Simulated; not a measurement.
Al2P at 12 levels of theory: results, times and hardware

Al2P has 3 atoms, and is taken here with a charge of +1 and with spin multiplicity 3, which need not be its ground state. A run at the CCSDT(Q)/cc-pVTZ level (102 basis functions) took 38 s, on one NVIDIA H100 GPU and 2 threads of an AMD EPYC 7R13 (Zen 3). Every run below took under a minute.

Neighbour distances: Al–P 2.20 Å. Single points, computed with an electronic-structure code.

Method    Basis                    Energy (hartree)  Correlation energy (hartree)  Wall time  Hardware                                            Notes
PBE       cc-pVTZ (102 functions)  −825.48785        –                             8.0 s      1 × NVIDIA H100 + 2 threads, AMD EPYC 7R13 (Zen 3)  unrestricted
r²SCAN    cc-pVTZ (102 functions)  −825.82706        –                             15 s       1 × NVIDIA H100 + 2 threads, AMD EPYC 7R13 (Zen 3)  unrestricted
HF        cc-pVTZ (102 functions)  −824.31642        –                             18 s       1 thread, AMD EPYC 7R13 (Zen 3)                     unrestricted
B3LYP     cc-pVTZ (102 functions)  −825.97050        –                             6.5 s      1 × NVIDIA H100 + 2 threads, AMD EPYC 7R13 (Zen 3)  unrestricted
PBE0      cc-pVTZ (102 functions)  −825.55499        –                             11 s       1 × NVIDIA H100 + 2 threads, AMD EPYC 7R13 (Zen 3)  unrestricted
ωB97M-V   cc-pVTZ (102 functions)  −825.86434        –                             7.0 s      1 × NVIDIA H100 + 2 threads, AMD EPYC 7R13 (Zen 3)  unrestricted
PBE-QIDH  cc-pVTZ (102 functions)  −825.27853        –                             6.5 s      1 × NVIDIA H100 + 2 threads, AMD EPYC 7R13 (Zen 3)  15 frozen orbitals; unrestricted
MP2       STO-3G (27 functions)    −814.83704        −0.06927                      0.87 s     1 thread, Arm Neoverse V1                           no frozen orbitals; restricted open-shell
RPA@PBE   cc-pVTZ (102 functions)  −824.71223        −0.42345                      4.8 s      1 × NVIDIA H100 + 2 threads, AMD EPYC 7R13 (Zen 3)  15 frozen orbitals; unrestricted
CCSD(T)   cc-pVTZ (102 functions)  −824.57428        −0.25784                      25 s       1 × NVIDIA H100 + 2 threads, AMD EPYC 7R13 (Zen 3)  15 frozen orbitals; unrestricted
CCSDT(Q)  cc-pVTZ (102 functions)  −824.57754        −0.26110                      38 s       1 × NVIDIA H100 + 2 threads, AMD EPYC 7R13 (Zen 3)  15 frozen orbitals; unrestricted
CCSDTQ    STO-3G (27 functions)    −814.85691        −0.08510                      43 s       1 thread, Arm Neoverse V1                           15 frozen orbitals; unrestricted

No ratio to PBE/cc-pVTZ is drawn for the higher levels, because of different hardware or settings or searches for a lower state. CCSDT(Q)/cc-pVTZ lies 3.26 millihartree below CCSD(T)/cc-pVTZ. A busy host probably lengthened several of these runs.

The CCSDT(Q)/cc-pVTZ run was launched with:
    dft run in.yaml --threads 2 --pin off --events-out ev --progress --plain --max-ram 24576MiB --backend cuda --devices 0, --max-vram 18GiB

Times are wall-clock times, each measured once on a shared host, where other jobs can slow it. Other jobs may have used the GPU too. The times of the program are those of a development build of December 2026. Unless noted, its times include a search for a lower state from other starts. Results belong to these settings; their convergence is not shown here.
